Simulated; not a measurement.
# What r²SCAN and MP2 cost for CH9AlSi2

CH9AlSi2 (SMILES [AlH2][CH]([SiH3])[SiH3]) has 13 atoms, and is taken here as neutral and with spin multiplicity 1. A run at the MP2/def2-TZVPP level (283 basis functions) finished in 6.0 s, on 2 threads of an Arm Neoverse V2.

Neighbour distances include: Si–C 1.88 Å, Al–C 1.96 Å, Si–H 1.49 to 1.50 Å, Al–H 1.59 Å. Single points, run with an electronic-structure code. Hardware for each run: 2 threads of an Arm Neoverse V2.

| Method | Basis | Energy (hartree) | Correlation energy (hartree) | HOMO–LUMO gap (eV) | Dipole (D) | Wall time | Notes |
| --- | --- | --- | --- | --- | --- | --- | --- |
| PBE0 | def2-TZVPD (247 functions) | −864.54024 | – | 6.39 | 0.75 | 9.3 s | also forces |
| MP2 | def2-TZVPP (283 functions) | −863.44768 | −0.51893 | – | – | 6.0 s | 16 frozen orbitals |
| CCSD(T) | def2-SVP (113 functions) | −863.09710 | −0.50174 | – | – | 5.1 s | 16 frozen orbitals |

No ratio to PBE0/def2-TZVPD is drawn for MP2/def2-TZVPP or CCSD(T)/def2-SVP, since the runs differ in settings.

Another geometry was used too. Neighbour distances include: Si–C 1.91 Å, Al–C 1.99 Å, Si–H 1.47 Å, Al–H 1.55 to 1.56 Å. Single point, computed with an electronic-structure code. Settings: def2-SVP (113 functions); no search from other starts. r²SCAN-D4 took 2.1 s on 2 threads of an Arm Neoverse V2. Result: energy −864.51413 hartree.

The MP2/def2-TZVPP run was launched with `dft run input.yaml --threads 2 --pin off --max-ram 4350MiB --events-out events.jsonl --progress --plain --runs-dir runs`.

Each time is the wall time of a single run on a host shared with other jobs, which makes it rough. The program was a development build of December 2026, and later builds may differ in speed. Unless noted, its times include a search for a lower state from other starts. The results hold for the settings shown, and need not be converged.
